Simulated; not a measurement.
# The cost of calculations on C2H5Ge

C2H5Ge (SMILES [CH2]1[CH2][GeH]1) has 8 atoms, and is taken here as neutral and with spin multiplicity 2. A run at the CCSD(T)/def2-SVP level (85 basis functions) took 14 s, on 2 threads of an Arm Neoverse V1. Every run below took under a minute.

Neighbour distances: Ge–C 2.29 Å, C–C 1.40 Å, Ge–H 1.60 Å, C–H 1.09 Å. Single points, computed with an electronic-structure code. Settings: unrestricted. Each one ran with 2 threads of an Arm Neoverse V1.

| Method | Basis | Energy (hartree) | Correlation energy (hartree) | Wall time | Notes |
| --- | --- | --- | --- | --- | --- |
| MP2 | def2-TZVPP (180 functions) | −2154.54154 | −0.57655 | 11 s | 11 frozen orbitals |
| CCSD(T) | def2-SVP (85 functions) | −2154.15289 | −0.54155 | 14 s | 11 frozen orbitals |

No cost ratio is given, since the runs differ in settings.

Another geometry was used too. Neighbour distances: Ge–C 2.21 Å, C–C 1.42 Å, Ge–H 1.62 Å, C–H 1.08 Å. Single point, run with an electronic-structure code. Settings: def2-SVP (85 functions); unrestricted; no search from other starts. r²SCAN-D4 took 3.3 s on 2 threads of an Arm Neoverse V1. Result: energy −2155.76650 hartree.

The CCSD(T)/def2-SVP run was launched with `dft run input.yaml --threads 2 --pin off --max-ram 4350MiB --events-out events.jsonl --progress --plain --runs-dir runs`.

Each time is the wall time of a single run on a host shared with other jobs, which makes it rough. The program was a development build of December 2026, and later builds may differ in speed. Unless noted, its times include a search for a lower state from other starts. Results belong to these settings; their convergence is not shown here.
